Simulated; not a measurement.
# SnSi2H3F at 3 levels of theory: results, times and hardware

SnSi2H3F (SMILES F[SiH]1[SiH2][Sn]1) has 7 atoms, and is taken here as neutral and with spin multiplicity 1. A run at the CCSD(T)/def2-SVP level (91 basis functions) finished in 6.6 s, on 1 thread of an Intel Xeon 6975P-C (Granite Rapids). Every run below took under ten seconds.

Neighbour distances: Sn–Si 2.64 to 2.72 Å, Si–Si 2.26 Å, Si–F 1.63 Å, Si–H 1.49 to 1.50 Å. Single points, computed with an electronic-structure code. Settings: core potential. Each run used 1 thread of an Intel Xeon 6975P-C (Granite Rapids).

| Method | Basis | Energy (hartree) | Correlation energy (hartree) | HOMO–LUMO gap (eV) | Dipole (D) | Wall time | Notes |
| --- | --- | --- | --- | --- | --- | --- | --- |
| PBE0 | def2-TZVPD (209 functions) | −894.68996 | – | 2.59 | 2.38 | 8.7 s | also forces |
| MP2 | def2-TZVPP (207 functions) | −893.27449 | −0.79217 | – | – | 6.3 s | 15 frozen orbitals |
| CCSD(T) | def2-SVP (91 functions) | −892.65994 | −0.52314 | – | – | 6.6 s | 15 frozen orbitals |

No ratio to PBE0/def2-TZVPD is drawn for MP2/def2-TZVPP or CCSD(T)/def2-SVP, since the runs differ in settings.

The CCSD(T)/def2-SVP run was launched with `dft run input.yaml --threads 1 --pin off --max-ram 2610MiB --events-out events.jsonl --progress --plain --runs-dir runs`.

Each time is the wall time of a single run on a shared host, where other jobs can slow it. The program was a development build of December 2026, and later builds may differ in speed. Unless noted, its times include a search for a lower state from other starts. The results hold for the settings shown, and need not be converged.
